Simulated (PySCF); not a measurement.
# The cost of calculations on C3HF6N

C3HF6N (SMILES N=C(C(F)(F)F)C(F)(F)F) has 11 atoms, and is taken here as neutral and with spin multiplicity 1. An NMR calculation at the PBE0/pcSseg-2 level (374 basis functions) finished in 74 s in PySCF, on 1 thread of an Arm Neoverse V2. Every run below took under five minutes.

Neighbour distances: C–F 1.32 to 1.34 Å, C–N 1.25 Å, C–C 1.53 Å, N–H 1.02 Å. NMR calculations, computed with PySCF 2.14.0 (with in-house routines). Settings: pcSseg-2 (374 functions); density fitting. Each one ran with 1 thread of an Arm Neoverse V2.
- KT3: 75 s; mean C shielding 44.5 ppm, mean H shielding 20.33 ppm, HOMO–LUMO gap 4.67 eV
- B97-2: 62 s; mean C shielding 43.5 ppm, mean H shielding 19.78 ppm, HOMO–LUMO gap 6.80 eV
- PBE0 (also field gradients and fields on a grid): 74 s; mean C shielding 42.4 ppm, mean H shielding 19.49 ppm, HOMO–LUMO gap 7.15 eV
- ωB97X-D: 94 s; mean C shielding 41.9 ppm, mean H shielding 19.59 ppm, HOMO–LUMO gap 10.99 eV

With matching settings and hardware, ωB97X-D took about 1.3 times as long as KT3. No ratio to KT3 is drawn for PBE0, since the runs differ in settings.

Each time is the wall time of a single run on a shared host, where other jobs can slow it. Results belong to these settings; their convergence is not shown here.
